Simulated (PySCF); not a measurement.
# MoSOCl2 at 5 levels of theory: results, times and hardware

MoSOCl2 (SMILES [O]=[Mo](=[S])([Cl])[Cl]) has 5 atoms, and is taken here as neutral and with spin multiplicity 1. A run at the MP2/def2-SVP level (99 basis functions) took 53 s in PySCF, on 1 thread of an Intel Xeon at 2.5 GHz (Skylake/Cascade Lake).

Neighbour distances: Mo–Cl 2.24 Å, Mo–S 2.09 Å, Mo–O 1.66 Å. Single points with forces, run with PySCF 2.14.0. Settings: core potential. Hardware for each run: 1 thread of an Intel Xeon at 2.5 GHz (Skylake/Cascade Lake).

| Method | Basis | Energy (hartree) | Correlation energy (hartree) | HOMO–LUMO gap (eV) | Dipole (D) | Wall time | Notes |
| --- | --- | --- | --- | --- | --- | --- | --- |
| r²SCAN | def2-TZVP (182 functions) | −1462.23884 | – | 2.83 | 0.85 | 5.2 min |  |
| HF | def2-SVP (99 functions) | −1458.52344 | – | 10.57 | 1.13 | 26 s |  |
| B3LYP | def2-SVPD (138 functions) | −1461.81550 | – | 3.99 | 0.87 | 2.1 min |  |
| PBE0 | def2-SVP (99 functions) | −1461.19641 | – | 4.47 | 0.89 | 66 s |  |
| MP2 | def2-SVP (99 functions) | −1459.59051 | −1.06706 | – | – | 53 s | 16 frozen orbitals |

At the same numerical settings on the same kind of machine, MP2/def2-SVP took about 0.79 times as long as PBE0/def2-SVP. A ratio under one can come from fewer iterations or a quieter host.

The MP2/def2-SVP run was launched with `OMP_NUM_THREADS=1 python input.py`.

Each time is the wall time of a single run on a host shared with other jobs, which makes it rough. The results hold for the settings shown, and need not be converged.
